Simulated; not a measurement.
How long does CCSD(T) take for C2BrF5?

C2BrF5 has 8 atoms, and is taken here with a charge of +1 and with spin multiplicity 2. A run at the CCSD(T)/def2-TZVPP level (265 basis functions) finished in 27 s, on one NVIDIA H100 GPU and 2 threads of an AMD EPYC 7R13 (Zen 3). Every run below took under ten minutes.

Neighbour distances: C–Br 1.93 Å, C–F 1.32 to 1.33 Å, C–C 1.55 Å. Single points, run with an electronic-structure code. Settings: unrestricted.

Method     Basis                       Energy (hartree)  Correlation energy (hartree)  Wall time  Hardware                                            Notes
PBE-D4     def2-TZVPP (265 functions)  −3148.48600       –                             74 s       2 threads, AMD EPYC 7R13 (Zen 3)
r²SCAN-D4  def2-TZVPP (265 functions)  −3149.15801       –                             4.0 min    2 threads, AMD EPYC 7R13 (Zen 3)
B3LYP-D4   def2-TZVPP (265 functions)  −3149.43226       –                             3.4 min    2 threads, AMD EPYC 7R13 (Zen 3)
PBE0-D4    def2-TZVPP (265 functions)  −3148.55594       –                             2.2 min    2 threads, AMD EPYC 7R13 (Zen 3)
ωB97M-V    def2-TZVPP (265 functions)  −3149.13076       –                             6.7 min    2 threads, AMD EPYC 7R13 (Zen 3)
B2PLYP     def2-TZVPP (265 functions)  −3148.69332       –                             2.4 min    2 threads, AMD EPYC 7R13 (Zen 3)                    16 frozen orbitals
MP2        def2-QZVPP (488 functions)  −3147.50439       −2.24375                      15 s       1 × NVIDIA H100 + 2 threads, AMD EPYC 7R13 (Zen 3)  16 frozen orbitals
CCSD(T)    def2-TZVPP (265 functions)  −3147.04781       −1.86148                      27 s       1 × NVIDIA H100 + 2 threads, AMD EPYC 7R13 (Zen 3)  16 frozen orbitals

No ratio to PBE-D4/def2-TZVPP is drawn for the higher levels, because of different hardware or settings or searches for a lower state.

The CCSD(T)/def2-TZVPP run was launched with:
    dft run in.yaml --threads 2 --pin off --events-out ev --progress --plain --max-ram 22528MiB --backend cuda --devices 0, --max-vram 18GiB

Times are wall-clock times, each measured once on a host shared with other jobs, which makes it rough. Other jobs may have used the GPU too. The program was a development build of December 2026, and later builds may differ in speed. Unless noted, its times include a search for a lower state from other starts. Results belong to these settings; their convergence is not shown here.
